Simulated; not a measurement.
# How long does r²SCAN take for AlSi3H2?

AlSi3H2 (SMILES [Si]#[Si][AlH][SiH]) has 6 atoms, and is taken here as neutral and with spin multiplicity 2. A run at the r²SCAN-D4/def2-SVP level (82 basis functions) took 4.5 s, on 1 thread of an Intel Xeon 6975P-C (Granite Rapids).

Neighbour distances: Si–Si 2.20 Å, Al–Si 2.36 to 2.44 Å, Si–H 1.56 Å, Al–H 1.77 Å. Single points, run with an electronic-structure code. Settings: unrestricted. Hardware for each run: 1 thread of an Intel Xeon 6975P-C (Granite Rapids).

| Method | Basis | Energy (hartree) | Wall time | Notes |
| --- | --- | --- | --- | --- |
| r²SCAN-D4 | def2-SVP (82 functions) | −1111.45524 | 4.5 s | no search from other starts |
| HF | STO-3G (38 functions) | −1096.65382 | 2.9 s |  |

No cost ratio is given, since the runs differ in settings. ⟨S²⟩ of the unrestricted determinant reaches 1.89, against 0.75 for a pure spin state.

The r²SCAN-D4/def2-SVP run was launched with `dft run input.yaml --threads 1 --pin off --max-ram 2610MiB --events-out events.jsonl --progress --plain --runs-dir runs`.

Times are wall-clock times, each measured once on a shared host, where other jobs can slow it. The program was a development build of December 2026, and later builds may differ in speed. Unless noted, its times include a search for a lower state from other starts. Results belong to these settings; their convergence is not shown here.
